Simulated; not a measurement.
# CHOSb at 3 levels of theory: results, times and hardware

CHOSb (SMILES O=[C]=[SbH]) has 4 atoms, and is taken here as neutral and with spin multiplicity 1. A run at the CCSD(T)/def2-TZVPP level (126 basis functions) took 6.6 s, on 2 threads of an Arm Neoverse V2. Every run below took under ten seconds.

Neighbour distances: C–Sb 2.05 Å, C–O 1.14 Å, Sb–H 1.71 Å. Single points, computed with an electronic-structure code. Settings: core potential. Each run used 2 threads of an Arm Neoverse V2.
- PBE0 (def2-TZVPD, 142 functions; also forces): 2.0 s; energy −354.07390 hartree, HOMO–LUMO gap 4.07 eV, dipole 0.66 D
- CCSD(T) (def2-TZVPP, 126 functions; 6 frozen orbitals): 6.6 s; energy −353.32735 hartree, correlation energy −0.74174 hartree

No cost ratio is given, since the runs differ in settings.

Another geometry was used too. Neighbour distances: C–Sb 1.98 Å, C–O 1.16 Å, Sb–H 1.70 Å. Single point, computed with an electronic-structure code. Settings: def2-SVP (59 functions); no search from other starts; core potential. r²SCAN-D4 took 0.77 s on 2 threads of an Arm Neoverse V2. Result: energy −354.08439 hartree.

The CCSD(T)/def2-TZVPP run was launched with `dft run input.yaml --threads 2 --pin off --max-ram 4350MiB --events-out events.jsonl --progress --plain --runs-dir runs`.

Times are wall-clock times, each measured once on a host shared with other jobs, which makes it rough. The program was a development build of December 2026, and later builds may differ in speed. Unless noted, its times include a search for a lower state from other starts. Results belong to these settings; their convergence is not shown here.
